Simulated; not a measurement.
CHGa2 at 12 levels of theory: results, times and hardware

CHGa2 has 4 atoms, and is taken here with a charge of +1 and with spin multiplicity 3, which need not be its ground state. A run at the CCSDT(Q)/cc-pVDZ level (73 basis functions) took 3.3 min, on 1 thread of an Arm Neoverse V1. Every run below took under five minutes.

Neighbour distances: Ga–C 2.00 to 2.02 Å, Ga–H 1.62 Å. Single points, computed with an electronic-structure code.

Method    Basis                    Energy (hartree)  Correlation energy (hartree)  Wall time  Hardware                                            Notes
PBE       cc-pVDZ (73 functions)   −3887.29934       –                             8.0 s      1 thread, Arm Neoverse V1                           unrestricted
revPBE    cc-pVDZ (73 functions)   −3887.65180       –                             8.0 s      1 thread, Arm Neoverse V1                           unrestricted
r²SCAN    cc-pVDZ (73 functions)   −3887.87664       –                             22 s       1 thread, Arm Neoverse V1                           unrestricted
HF        cc-pVDZ (73 functions)   −3884.52723       –                             22 s       1 thread, Arm Neoverse V1                           unrestricted
B3LYP     cc-pVDZ (73 functions)   −3888.03287       –                             8.0 s      1 thread, Arm Neoverse V1                           unrestricted
PBE0      cc-pVDZ (73 functions)   −3887.37251       –                             9.5 s      1 thread, Arm Neoverse V1                           unrestricted
ωB97M-V   cc-pVDZ (73 functions)   −3887.70005       –                             39 s       1 thread, Arm Neoverse V1                           unrestricted
B2PLYP    cc-pVDZ (73 functions)   −3887.05416       –                             21 s       1 thread, Arm Neoverse V1                           29 frozen orbitals; unrestricted
MP2       STO-3G (42 functions)    −3839.73691       −0.15845                      19 s       1 thread, Arm Neoverse V1                           no frozen orbitals; restricted open-shell
RPA@PBE   cc-pVDZ (73 functions)   −3884.82344       −0.36309                      15 s       1 thread, Arm Neoverse V1                           29 frozen orbitals; unrestricted
CCSD(T)   cc-pVDZ (73 functions)   −3884.73359       −0.20636                      90 s       1 thread, Arm Neoverse V1                           29 frozen orbitals; unrestricted
CCSD(T)   cc-pVTZ (130 functions)  −3884.91750       −0.26125                      9.0 s      1 × NVIDIA H100 + 2 threads, AMD EPYC 7R13 (Zen 3)  29 frozen orbitals; restricted open-shell; also forces
CCSDT(Q)  cc-pVDZ (73 functions)   −3884.73859       −0.23121                      3.3 min    1 thread, Arm Neoverse V1                           29 frozen orbitals; restricted open-shell

No ratio to PBE/cc-pVDZ is drawn for the higher levels, because of different hardware or settings or searches for a lower state. ⟨S²⟩ of the unrestricted determinant reaches 2.77, against 2.00 for a pure spin state. The T1 diagnostic reaches 0.085, so coupled cluster is less dependable here than usual.

The CCSDT(Q)/cc-pVDZ run was launched with:
    dft run in.yaml --threads 1 --pin off --events-out ev --progress --plain --max-ram 2393MiB

Each time is the wall time of a single run on a shared host, where other jobs can slow it. Other jobs may have used the GPU too. The program was a development build of December 2026, and later builds may differ in speed. Unless noted, its times include a search for a lower state from other starts. The results hold for the settings shown, and need not be converged.
